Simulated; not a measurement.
# What LDA and CCSD(T) cost for K2F2

K2F2 has 4 atoms, and is taken here with a charge of +1 and with spin multiplicity 2. A run at the CCSD(T)/def2-TZVPP level (128 basis functions) needed 93 s, on 2 threads of an Arm Neoverse V1, building on an earlier run. Every run below took under five minutes.

Neighbour distances: K–K 4.63 Å, K–F 2.51 Å. Single points, computed with an electronic-structure code. Settings: unrestricted; no search from other starts; started from an earlier run. Hardware for each run: 2 threads of an Arm Neoverse V1.

| Method | Basis | Energy (hartree) | Correlation energy (hartree) | Wall time | Notes |
| --- | --- | --- | --- | --- | --- |
| LDA | def2-TZVP (128 functions) | −1394.76234 | – | 1.8 s |  |
| revPBE-D4 | def2-TZVP (128 functions) | −1399.24216 | – | 3.6 s |  |
| r²SCAN-D4 | def2-TZVP (128 functions) | −1399.36089 | – | 9.5 s | also forces |
| HF | def2-TZVP (128 functions) | −1397.16063 | – | 5.0 s |  |
| B3LYP-D4 | def2-TZVP (128 functions) | −1399.53698 | – | 6.5 s |  |
| CAM-B3LYP-D4 | def2-TZVP (128 functions) | −1399.50680 | – | 5.5 s |  |
| HSE06-D4 | def2-TZVP (128 functions) | −1398.94739 | – | 5.0 s |  |
| B2PLYP | def2-TZVP (128 functions) | −1399.09888 | – | 6.5 s | 12 frozen orbitals |
| MP2 | def2-TZVP (128 functions) | −1397.97079 | −0.81014 | 3.5 s | 12 frozen orbitals |
| RPA@PBE | def2-TZVP (128 functions) | −1398.38844 | −1.26976 | 5.5 s | 12 frozen orbitals |
| CCSD(T) | def2-TZVPP (128 functions) | −1398.02839 | −0.86774 | 93 s | 12 frozen orbitals |

No ratio to LDA/def2-TZVP is drawn for the higher levels, because of different settings or a start from an earlier run.

The CCSD(T)/def2-TZVPP run was launched with `dft run in.yaml --threads 2 --pin off --events-out ev --progress --plain --max-ram 4352MiB`.

Times are wall-clock times, each measured once on a shared host, where other jobs can slow it. The times of the program are those of a development build of December 2026. Results belong to these settings; their convergence is not shown here.
